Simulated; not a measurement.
What HF and r²SCAN cost for GaAlN2H2

GaAlN2H2 (SMILES [AlH][N]1[NH][Ga]1) has 6 atoms, and is taken here as neutral and with spin multiplicity 3, which need not be its ground state. A run at the r²SCAN-D4/def2-SVP level (88 basis functions) took 2.2 s, on 2 threads of an Intel Xeon Platinum 8375C (Ice Lake).

Neighbour distances include: Ga–N 2.02 to 2.09 Å, Al–N 1.83 Å, N–N 1.37 Å, Al–H 1.61 Å. Single points, computed with an electronic-structure code. Settings: unrestricted. Each run used 2 threads of an Intel Xeon Platinum 8375C (Ice Lake).

Method     Basis                    Energy (hartree)  Wall time  Notes
r²SCAN-D4  def2-SVP (88 functions)  −2277.41421       2.2 s      no search from other starts
HF         STO-3G (39 functions)    −2248.56202       4.8 s

No ratio is drawn from the two times, since the runs differ in settings. ⟨S²⟩ of the unrestricted determinant reaches 3.02, against 2.00 for a pure spin state.

The r²SCAN-D4/def2-SVP run was launched with:
    dft run input.yaml --threads 2 --pin off --max-ram 4350MiB --events-out events.jsonl --progress --plain --runs-dir runs

Times are wall-clock times, each measured once on a shared host, where other jobs can slow it. The program was a development build of December 2026, and later builds may differ in speed. Unless noted, its times include a search for a lower state from other starts. Results belong to these settings; their convergence is not shown here.
